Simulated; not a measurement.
# What PBE and r²SCAN cost for Hf2NiAl3

The system is a crystal of composition Hf2NiAl3. A run at the r²SCAN level (6 atoms, 9×9×9 k mesh) needed 52 s, on 2 threads of an Intel Xeon at 2.7 GHz. Every run below took under a minute.

Cell: 6 atoms, space group R-3m, edges of 5.074 Å, angles of 61.8°, 16.04 Å³ per atom. Single points with forces and stress, run with an electronic-structure code. Settings: no spin polarisation.

| Method | Basis | k mesh | Gap (eV) | Pressure (GPa) | Largest force (eV/Å) | Wall time | Hardware | Notes |
| --- | --- | --- | --- | --- | --- | --- | --- | --- |
| PBE | PAW, 420 eV | 12×12×12 | none | 2.8 | 0.015 | 48 s | 1 thread, Arm Neoverse V2 | also populations |
| PBEsol | PAW, 420 eV | 9×9×9 | none | −1.2 | 0.001 | 32 s | 2 threads, Intel Xeon at 2.7 GHz | also Bader charges and fields on a grid |
| r²SCAN | PAW, 500 eV | 9×9×9 | none | 0.5 | 0.013 | 52 s | 2 threads, Intel Xeon at 2.7 GHz | also Bader charges and fields on a grid |

No ratio to PBE is drawn for r²SCAN, since the runs differ in hardware and settings.

The r²SCAN run was launched with `dft run input.yaml --threads 2 --pin off --max-ram 4096MiB --backend cpu --events-out ev --progress --plain --runs-dir out`.

Each time is the wall time of a single run on a shared host, where other jobs can slow it. The program was a development build of December 2026, and later builds may differ in speed. The results hold for the settings shown, and need not be converged.
